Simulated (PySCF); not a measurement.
# C3LaN3 at 2 levels of theory: results, times and hardware

C3LaN3 has 7 atoms, and is taken here with a charge of −1 and with spin multiplicity 1. A run at the ωB97X level (115 basis functions) finished in 9.1 s in PySCF, on 2 threads of an Arm Neoverse V1, building on an earlier run. Every run below took under ten seconds.

Neighbour distances: La–N 2.57 Å, C–N 1.18 Å. Single points with forces, computed with PySCF 2.14.0. Settings: La lcecp-0-SVP with ECP47, N def2-SVP, C def2-SVP (115 functions); density fitting; one f electron in the core, outside the multiplicity; started from an earlier run. Hardware for each run: 2 threads of an Arm Neoverse V1.
- BLYP: 7.1 s; energy −304.46489 hartree, HOMO–LUMO gap 3.54 eV
- ωB97X: 9.1 s; energy −304.48774 hartree, HOMO–LUMO gap 9.94 eV

No ratio is drawn from the two times, because of a start from an earlier run.

The ωB97X run was launched with `OMP_NUM_THREADS=2 python run.py`.

Each time is the wall time of a single run on a shared host, where other jobs can slow it. Results belong to these settings; their convergence is not shown here.
